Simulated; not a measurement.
# How long does CCSD(T) take for C2H4I?

C2H4I has 7 atoms, and is taken here with a charge of +1 and with spin multiplicity 1. A run at the CCSD(T)/def2-TZVPP level (168 basis functions) needed 55 s, on 2 threads of an Arm Neoverse V2. Every run below took under a minute.

Neighbour distances: C–C 1.20 Å, I–H 1.62 to 1.65 Å, C–H 1.07 Å. No bond of normal length joins C2H2 and H2I, which come within 3.07 Å. Single points, computed with an electronic-structure code. Settings: def2-TZVPP (168 functions); core potential. Each one ran with 2 threads of an Arm Neoverse V2.

| Method | Energy (hartree) | Correlation energy (hartree) | HOMO–LUMO gap (eV) | Wall time | Notes |
| --- | --- | --- | --- | --- | --- |
| PBE-D4 | −375.81397 | – | – | 1.5 s |  |
| r²SCAN-D4 | −375.99318 | – | – | 3.0 s |  |
| B3LYP-D4 | −376.03780 | – | – | 2.5 s |  |
| PBE0-D4 | −375.84130 | – | 6.00 | 2.2 s |  |
| ωB97M-V | −375.86528 | – | – | 7.5 s |  |
| CCSD(T) | −375.18883 | −0.84618 | – | 55 s | 6 frozen orbitals |

With matching settings and hardware, r²SCAN-D4 took about 2.0 times as long as PBE-D4, ωB97M-V about 5.0 times and CCSD(T) about 36 times.

The CCSD(T) run was launched with `dft run in.yaml --threads 2 --pin off --events-out ev --progress --plain --max-ram 4352MiB`.

Each time is the wall time of a single run on a host shared with other jobs, which makes it rough. The program was a development build of December 2026, and later builds may differ in speed. Unless noted, its times include a search for a lower state from other starts. Results belong to these settings; their convergence is not shown here.
